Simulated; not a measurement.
# How long does r²SCAN take for CdSe?

The system is a crystal of composition CdSe. A run at the r²SCAN level (6 atoms, 12×12×4 k mesh) took 2.4 min, on 1 thread of an Arm Neoverse V1, building on an earlier run. Every run below took under ten minutes.

Cell: 6 atoms, space group P3_221, edges of 4.282, 4.282 and 9.942 Å, angles of 90°, 90° and 120°, 26.31 Å³ per atom. Single points, computed with an electronic-structure code. Settings: a 12×12×4 k mesh; no spin polarisation. Each one ran with 1 thread of an Arm Neoverse V1.

| Method | Basis | Gap (eV) | Pressure (GPa) | Wall time | Notes |
| --- | --- | --- | --- | --- | --- |
| PBE | PAW, 420 eV | none | 0.0 | 6.0 min | also forces, stress, bands on a path, DOS, Bader charges, populations and fields on a grid |
| r²SCAN | PAW, 500 eV | 0.48 | – | 2.4 min | started from an earlier run; also analysis of states |

No ratio is drawn from the two times, since the runs differ in settings.

The r²SCAN run was launched with `dft run input.yaml --threads 1 --pin off --max-ram 2560MiB --backend cpu --events-out ev --progress --plain --runs-dir out`.

Times are wall-clock times, each measured once on a host shared with other jobs, which makes it rough. The times of the program are those of a development build of December 2026. Gaps are read on the k mesh, which can miss the band edges. The results hold for the settings shown, and need not be converged.
